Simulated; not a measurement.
# The cost of calculations on C2H6ClCuS

C2H6ClCuS has 11 atoms, and is taken here with a charge of −1 and with spin multiplicity 2. A run at the HSE06-D4/def2-TZVPD level (268 basis functions) needed 62 s, on 4 threads of an Arm Neoverse V2, building on an earlier run. Every run below took under five minutes.

Neighbour distances: Cu–Cl 2.11 Å, Cu–S 2.21 Å, C–S 1.83 Å, C–H 1.10 Å. Single points, run with an electronic-structure code. Settings: def2-TZVPD (268 functions); unrestricted; no search from other starts. Each one ran with 4 threads of an Arm Neoverse V2.
- PBE-D4 (started from an earlier run): 21 s; energy −2578.17593 hartree
- HSE06-D4 (started from an earlier run): 62 s; energy −2578.22272 hartree
- PBE0-D4: 1.7 min; energy −2578.24576 hartree

No ratio to PBE-D4 is drawn for HSE06-D4 or PBE0-D4, because of different settings or a start from an earlier run. The highest filled level lies above zero in at least one run, where the extra charge is then held only by the finite basis.

The HSE06-D4 run was launched with `dft run in.yaml --threads 4 --pin off --events-out ev --progress --plain --max-ram 4787MiB`.

Times are wall-clock times, each measured once on a host shared with other jobs, which makes it rough. The times of the program are those of a development build of December 2026. Results belong to these settings; their convergence is not shown here.
